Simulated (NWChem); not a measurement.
# CH3AlFN: results and run times by method

CH3AlFN (SMILES C#[N+][AlH2-][F]) has 7 atoms, and is taken here as neutral and with spin multiplicity 1. A run at the B3LYP/6-31G* level finished in 20 s in NWChem, on 1 thread of an Intel Xeon Platinum 8488C (Sapphire Rapids). Every run below took under a minute.

Neighbour distances include: Al–F 1.65 Å, Al–N 2.03 Å, C–N 1.14 Å, Al–H 1.54 Å. Single points with forces, run with NWChem 7.3.0. Hardware for each run: 1 thread of an Intel Xeon Platinum 8488C (Sapphire Rapids).

| Method | Basis | Energy (hartree) | HOMO–LUMO gap (eV) | Dipole (D) | Wall time | Notes |
| --- | --- | --- | --- | --- | --- | --- |
| HF | 3-21G (46 functions) | −433.09503 | 13.55 | 7.54 | 2.2 s |  |
| B3LYP | 6-31G* | −436.97661 | – | – | 20 s | Cartesian functions |

No cost ratio is given, since the runs differ in settings.

The B3LYP/6-31G* run was launched with `nwchem ch3alfn.nw > ch3alfn.out`.

Times are wall-clock times, each measured once on a shared host, where other jobs can slow it. Results belong to these settings; their convergence is not shown here.
